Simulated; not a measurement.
# LiGaNO: results and run times by method

LiGaNO has 4 atoms, and is taken here with a charge of +1 and with spin multiplicity 1. A run at the r²SCAN-D4/def2-SVP level (69 basis functions) finished in 6.0 s, on 1 thread of an Intel Xeon at 2.5 GHz (Skylake/Cascade Lake). Every run below took under ten seconds.

Neighbour distances: Ga–N 2.02 Å, N–O 1.21 Å. No bond of normal length joins GaNO and Li, which come within 3.18 Å. Single points, computed with an electronic-structure code. Hardware for each run: 1 thread of an Intel Xeon at 2.5 GHz (Skylake/Cascade Lake).
- r²SCAN-D4 (def2-SVP, 69 functions; no search from other starts): 6.0 s; energy −2061.59493 hartree
- HF (STO-3G, 33 functions): 6.6 s; energy −2035.52303 hartree

No ratio is drawn from the two times, since the runs differ in settings. A busy host probably lengthened the runs of r²SCAN-D4/def2-SVP and HF/STO-3G.

The r²SCAN-D4/def2-SVP run was launched with `dft run input.yaml --threads 1 --pin off --max-ram 2610MiB --events-out events.jsonl --progress --plain --runs-dir runs`.

Times are wall-clock times, each measured once on a shared host, where other jobs can slow it. The program was a development build of December 2026, and later builds may differ in speed. Unless noted, its times include a search for a lower state from other starts. Results belong to these settings; their convergence is not shown here.
